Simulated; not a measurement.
# C2H8HfO2: results and run times by method

C2H8HfO2 has 13 atoms, and is taken here with a charge of +1 and with spin multiplicity 2. A run at the PBE0/def2-SVPD level (185 basis functions) took 13 s, on 2 threads of an Arm Neoverse V2. Every run below took under a minute.

Neighbour distances: Hf–O 1.92 Å, Hf–C 2.23 Å, O–H 0.95 Å, C–H 1.10 Å. Single point, computed with an electronic-structure code. Settings: def2-mTZVP (146 functions); unrestricted; core potential. B97 took 3.5 s on 8 threads of an AMD EPYC 7B13 (Zen 3). Result: energy −279.28882 hartree.

Another geometry was used too. Neighbour distances: Hf–O 1.93 Å, Hf–C 2.22 Å, O–H 0.95 Å, C–H 1.10 to 1.11 Å. Single point, computed with an electronic-structure code. Settings: def2-SVPD (185 functions); unrestricted; core potential. PBE0 took 13 s on 2 threads of an Arm Neoverse V2. Result: energy −278.85779 hartree.

The PBE0/def2-SVPD run was launched with `dft run input.yaml --threads 2 --pin off --max-ram 6090MiB --events-out events.jsonl --progress --plain --runs-dir runs`.

Each time is the wall time of a single run on a host shared with other jobs, which makes it rough. The program was a development build of December 2026, and later builds may differ in speed. Unless noted, its times include a search for a lower state from other starts. Results belong to these settings; their convergence is not shown here.
